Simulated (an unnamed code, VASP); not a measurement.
# How long does HSE06 take for Cd4In2P2S4?

The system is an interface cell of composition Cd4In2P2S4. A run at the HSE06 level (12 atoms, 4×3×1 k mesh) finished in 19 min in VASP, with 4 MPI ranks on an Intel Xeon Platinum 8259CL (Cascade Lake).

Cell: 12 atoms, edges of 4.156, 5.878 and 12.327 Å, angles of 90°. Single points with forces and stress, computed with VASP 6.6.1. Settings: plane waves to 400 eV with PAW (Cd, In_d, P, S); no spin polarisation.
- PBEsol (6×4×2 mesh): 4.9 min with 1 MPI rank on an Intel Xeon; gap 0.60 eV, largest force 0.031 eV/Å
- HSE06 (4×3×1 mesh; PRECFOCK = Fast): 19 min with 4 MPI ranks on an Intel Xeon Platinum 8259CL (Cascade Lake); gap 1.57 eV, largest force 0.194 eV/Å

No ratio is drawn from the two times, since the runs differ in hardware and settings. The time of HSE06 includes a first step with PBE, which took 56 s.

The cell is the same as above. Single point with forces, populations and analysis of states, run with the unnamed code. Settings: plane waves to 420 eV with PAW; a 4×3×1 k mesh; no spin polarisation. HSE06 result: gap 1.57 eV, largest force 0.164 eV/Å.

Each step of the HSE06 (VASP) run was launched with `mpirun -np 4 vasp_std > vasp.out`.

Times are wall-clock times, each measured once on a shared host, where other jobs can slow it. Gaps lie between the cell's highest filled and lowest empty level on the k mesh. The results hold for the settings shown, and need not be converged.
